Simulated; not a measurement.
# How long does r²SCAN take for KGeSiH3?

KGeSiH3 has 6 atoms, and is taken here as neutral and with spin multiplicity 1. A run at the r²SCAN-D4/def2-SVP level (89 basis functions) took 7.9 s, on 2 threads of an Intel Xeon at 2.5 GHz (Skylake/Cascade Lake). Every run below took under ten seconds.

Neighbour distances: K–Ge 3.79 Å, Ge–Si 2.36 Å, K–Si 3.17 Å, Ge–H 1.54 to 1.58 Å. Single points, computed with an electronic-structure code. Hardware for each run: 2 threads of an Intel Xeon at 2.5 GHz (Skylake/Cascade Lake).

| Method | Basis | Energy (hartree) | Wall time | Notes |
| --- | --- | --- | --- | --- |
| r²SCAN-D4 | def2-SVP (89 functions) | −2967.64276 | 7.9 s | no search from other starts |
| HF | STO-3G (43 functions) | −2932.09796 | 2.4 s |  |

No ratio is drawn from the two times, since the runs differ in settings. A busy host probably lengthened the run of HF/STO-3G.

The r²SCAN-D4/def2-SVP run was launched with `dft run input.yaml --threads 2 --pin off --max-ram 4350MiB --events-out events.jsonl --progress --plain --runs-dir runs`.

Times are wall-clock times, each measured once on a shared host, where other jobs can slow it. The program was a development build of December 2026, and later builds may differ in speed. Unless noted, its times include a search for a lower state from other starts. The results hold for the settings shown, and need not be converged.
